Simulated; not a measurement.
# The cost of calculations on LiS

LiS has 2 atoms, and is taken here with a charge of +1 and with spin multiplicity 1. A run at the CCSD(T)/def2-QZVPP level (105 basis functions) finished in 3.7 s, on 1 thread of an Arm Neoverse V1.

Neighbour distances: Li–S 2.44 Å. Single points, computed with an electronic-structure code.

| Method | Basis | Energy (hartree) | Correlation energy (hartree) | Wall time | Hardware | Notes |
| --- | --- | --- | --- | --- | --- | --- |
| LDA | cc-pVDZ (32 functions) | −403.86627 | – | 4.0 s | 1 thread, AMD EPYC | unrestricted |
| PBE | cc-pVDZ (32 functions) | −405.20151 | – | 10 s | 1 thread, AMD EPYC | unrestricted |
| r²SCAN | cc-pVDZ (32 functions) | −405.37026 | – | 20 s | 1 thread, AMD EPYC | unrestricted |
| HF | cc-pVDZ (32 functions) | −404.73992 | – | 2.8 s | 1 thread, AMD EPYC | unrestricted |
| B3LYP | cc-pVDZ (32 functions) | −405.42738 | – | 11 s | 1 thread, AMD EPYC | unrestricted |
| PBE0 | cc-pVDZ (32 functions) | −405.24312 | – | 6.0 s | 1 thread, AMD EPYC | unrestricted |
| ωB97M-V | cc-pVDZ (32 functions) | −405.37280 | – | 18 s | 1 thread, AMD EPYC | unrestricted |
| B2PLYP | cc-pVDZ (32 functions) | −405.25568 | – | 7.0 s | 1 thread, AMD EPYC | 6 frozen orbitals; unrestricted |
| RPA@PBE | cc-pVDZ (32 functions) | −404.90684 | −0.17423 | 17 s | 1 thread, AMD EPYC | 6 frozen orbitals; unrestricted |
| MRCISD+Q(8,4) | cc-pVDZ (32 functions) | −404.81387 | – | 1.3 s | 1 thread, AMD EPYC | frozen core |
| CCSD(T) | def2-TZVPP (61 functions) | −404.85812 | −0.17694 | 0.95 s | 1 thread, AMD EPYC 7R13 (Zen 3) | 6 frozen orbitals |
| CCSD(T) | def2-QZVPP (105 functions) | −404.88262 | −0.18915 | 3.7 s | 1 thread, Arm Neoverse V1 | 6 frozen orbitals |
| full CI | cc-pVDZ (32 functions) | −404.81737 | – | 23 s | 1 thread, AMD EPYC | 6 frozen orbitals |

On like hardware and at like settings, full CI/cc-pVDZ took about 17 times as long as MRCISD+Q(8,4)/cc-pVDZ. No ratio to MRCISD+Q(8,4)/cc-pVDZ is drawn for CCSD(T)/def2-TZVPP or CCSD(T)/def2-QZVPP, since the runs differ in hardware and settings. ⟨S²⟩ of the unrestricted determinant reaches 1.02, against 0.00 for a pure spin state. A busy host probably lengthened the run of HF/cc-pVDZ.

The CCSD(T)/def2-QZVPP run was launched with `dft run in.yaml --threads 1 --pin off --events-out ev --progress --plain --max-ram 2393MiB`.

Each time is the wall time of a single run on a host shared with other jobs, which makes it rough. The program was a development build of December 2026, and later builds may differ in speed. Unless noted, its times include a search for a lower state from other starts. Results belong to these settings; their convergence is not shown here.
